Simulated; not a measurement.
What HF and r²SCAN cost for CH7Si2Zn

CH7Si2Zn (SMILES C[SiH+][ZnH-][SiH2+]) has 11 atoms, and is taken here with a charge of +1 and with spin multiplicity 1. A run at the r²SCAN-D4/def2-SVP level (116 basis functions) finished in 1.6 s, on 2 threads of an Intel Xeon 6975P-C (Granite Rapids). Every run below took under ten seconds.

Neighbour distances include: Zn–Si 2.54 to 2.56 Å, Si–C 1.90 Å, Zn–H 1.51 Å, Si–H 1.48 Å. Single points, run with an electronic-structure code. Each one ran with 2 threads of an Intel Xeon 6975P-C (Granite Rapids).

Method     Basis                     Energy (hartree)  HOMO–LUMO gap (eV)  Wall time  Notes
r²SCAN-D4  def2-SVP (116 functions)  −2399.76446       2.35                1.6 s      no search from other starts
HF         STO-3G (48 functions)     −2369.69234       –                   2.0 s

No cost ratio is given, since the runs differ in settings.

The r²SCAN-D4/def2-SVP run was launched with:
    dft run input.yaml --threads 2 --pin off --max-ram 4350MiB --events-out events.jsonl --progress --plain --runs-dir runs

Times are wall-clock times, each measured once on a shared host, where other jobs can slow it. The program was a development build of December 2026, and later builds may differ in speed. Unless noted, its times include a search for a lower state from other starts. Results belong to these settings; their convergence is not shown here.
